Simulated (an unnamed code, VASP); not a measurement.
# Timings for MoAl: PBE, B3LYP and more

The system is a crystal of composition MoAl. A relaxation of cell and atoms at the B3LYP level (2 atoms, 6×6×3 k mesh) took 28 s in the unnamed code, on one NVIDIA H100 GPU and 2 threads of an AMD EPYC 7R13 (Zen 3).

Starting cell: 2 atoms, space group P-6m2, edges of 2.730, 2.730 and 4.717 Å, angles of 90°, 90° and 120°, 15.22 Å³ per atom. Relaxations of cell and atoms, computed with the unnamed code. Settings: no spin polarisation.

| Method | Basis | k mesh | Relaxed volume (Å³/atom) | Gap (eV) | Wall time | Hardware |
| --- | --- | --- | --- | --- | --- | --- |
| PBE | all-electron LAPW | 11×11×6 | 15.58 | none | 95 s | 1 thread, Arm Neoverse V1 |
| HF | PAW, 420 eV | 6×6×3 | 16.20 | none | 58 s | 1 × NVIDIA H100 + 2 threads, AMD EPYC 7R13 (Zen 3) |
| B3LYP | PAW, 420 eV | 6×6×3 | 15.72 | none | 28 s | 1 × NVIDIA H100 + 2 threads, AMD EPYC 7R13 (Zen 3) |
| HSE06 | PAW, 420 eV | 6×6×3 | 15.23 | none | 57 s | 1 × NVIDIA H100 + 2 threads, AMD EPYC 7R13 (Zen 3) |
| PBE0 | PAW, 420 eV | 6×6×3 | 15.26 | none | 37 s | 1 × NVIDIA H100 + 2 threads, AMD EPYC 7R13 (Zen 3) |

No ratio to PBE is drawn for B3LYP, HSE06 or PBE0, since the runs differ in hardware and settings.

The starting cell is the same as at the start above. Relaxations of cell and atoms, computed with VASP 6.6.1. Settings: plane waves to 600 eV with PAW (Al, Mo_sv); an 11×11×6 k mesh; no spin polarisation.

| Method | Relaxed volume (Å³/atom) | Gap (eV) |
| --- | --- | --- |
| PBE | 15.60 | none |
| r²SCAN | 15.39 | none |

The cell relaxes to 15.39 Å³ per atom with r²SCAN, against 15.60 with PBE.

The r²SCAN run was launched with `mpirun -np 1 vasp_std > vasp.out`.

Times are wall-clock times, each measured once on a host shared with other jobs, which makes it rough. Other jobs may have used the GPU too. The times of the unnamed code are those of a development build of December 2026. The results hold for the settings shown, and need not be converged.
